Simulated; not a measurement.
Timings for C2H7OPS: BLYP, CCSD(T) and more

C2H7OPS (SMILES CC(O)SP) has 12 atoms, and is taken here as neutral and with spin multiplicity 1. A run at the CCSD(T)/def2-TZVPP level (275 basis functions) took 4.2 min, on 4 threads of an Arm Neoverse V1.

Neighbour distances include: P–S 2.10 Å, C–S 1.84 Å, C–O 1.40 Å, C–C 1.51 Å. Single points, run with an electronic-structure code. Each one ran with 4 threads of an Arm Neoverse V1.

Method     Basis                       Energy (hartree)  Correlation energy (hartree)  HOMO–LUMO gap (eV)  Dipole (D)  Wall time  Notes
BLYP-D4    def2-TZVPP (275 functions)  −895.24069        –                             4.88                –           2.5 s
revPBE-D4  def2-TZVPP (275 functions)  −895.13179        –                             4.95                –           2.6 s
B97M-V     def2-TZVPP (275 functions)  −895.07552        –                             5.55                –           12 s
r²SCAN-D4  def2-TZVPP (275 functions)  −895.14859        –                             5.46                1.77        6.0 s      also forces
HSE06-D4   def2-TZVPP (275 functions)  −894.82598        –                             6.29                –           4.3 s
PBE0-D4    def2-TZVPP (275 functions)  −894.84923        –                             7.06                –           3.7 s
ωB97X-V    def2-TZVPP (275 functions)  −895.12376        –                             11.55               –           9.5 s
B2PLYP     def2-TZVPP (275 functions)  −894.90626        –                             –                   –           7.5 s      13 frozen orbitals
MP2        def2-QZVPP (521 functions)  −894.05186        −0.99353                      –                   –           31 s       13 frozen orbitals
RPA@PBE    def2-TZVPP (275 functions)  −894.50136        −1.53554                      –                   –           7.0 s      13 frozen orbitals
CCSD(T)    def2-TZVPP (275 functions)  −894.04956        −1.01965                      –                   –           4.2 min    13 frozen orbitals

At the same numerical settings on the same kind of machine, B2PLYP/def2-TZVPP took about 3.1 times as long as BLYP-D4/def2-TZVPP, RPA@PBE/def2-TZVPP about 2.8 times and CCSD(T)/def2-TZVPP about 100 times. No ratio to BLYP-D4/def2-TZVPP is drawn for r²SCAN-D4/def2-TZVPP or MP2/def2-QZVPP, since the runs differ in settings.

The CCSD(T)/def2-TZVPP run was launched with:
    dft run in.yaml --threads 4 --pin off --events-out ev --progress --plain --max-ram 10444MiB

Each time is the wall time of a single run on a host shared with other jobs, which makes it rough. The program was a development build of December 2026, and later builds may differ in speed. Unless noted, its times include a search for a lower state from other starts. Results belong to these settings; their convergence is not shown here.
